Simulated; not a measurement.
# Timings for B6N: PBE, CCSD(T) and more

B6N has 7 atoms, and is taken here with a charge of +1 and with spin multiplicity 1. A run at the CCSD(T)/def2-TZVPP level (217 basis functions) needed 54 s, on 4 threads of an Arm Neoverse V1, building on an earlier run. Every run below took under a minute.

Neighbour distances: B–N 1.34 Å, B–B 1.52 to 1.90 Å. Single points, computed with an electronic-structure code. Settings: no search from other starts. Each one ran with 4 threads of an Arm Neoverse V1.
- PBE-D4 (def2-TZVP, 217 functions; started from an earlier run): 1.6 s; energy −203.13222 hartree, HOMO–LUMO gap 1.55 eV
- PBE0-D4 (def2-TZVP, 217 functions): 2.2 s; energy −203.14045 hartree, HOMO–LUMO gap 3.14 eV
- ωB97X-V (def2-TZVP, 217 functions; started from an earlier run): 6.5 s; energy −203.33505 hartree, HOMO–LUMO gap 7.13 eV
- CCSD(T) (def2-TZVPP, 217 functions; 7 frozen orbitals; started from an earlier run): 54 s; energy −202.89050 hartree, correlation energy −0.78039 hartree

No ratio to PBE-D4/def2-TZVP is drawn for PBE0-D4/def2-TZVP, ωB97X-V/def2-TZVP or CCSD(T)/def2-TZVPP, because of different settings or a start from an earlier run.

The CCSD(T)/def2-TZVPP run was launched with `dft run in.yaml --threads 4 --pin off --events-out ev --progress --plain --max-ram 4787MiB`.

Each time is the wall time of a single run on a shared host, where other jobs can slow it. The times of the program are those of a development build of December 2026. The results hold for the settings shown, and need not be converged.
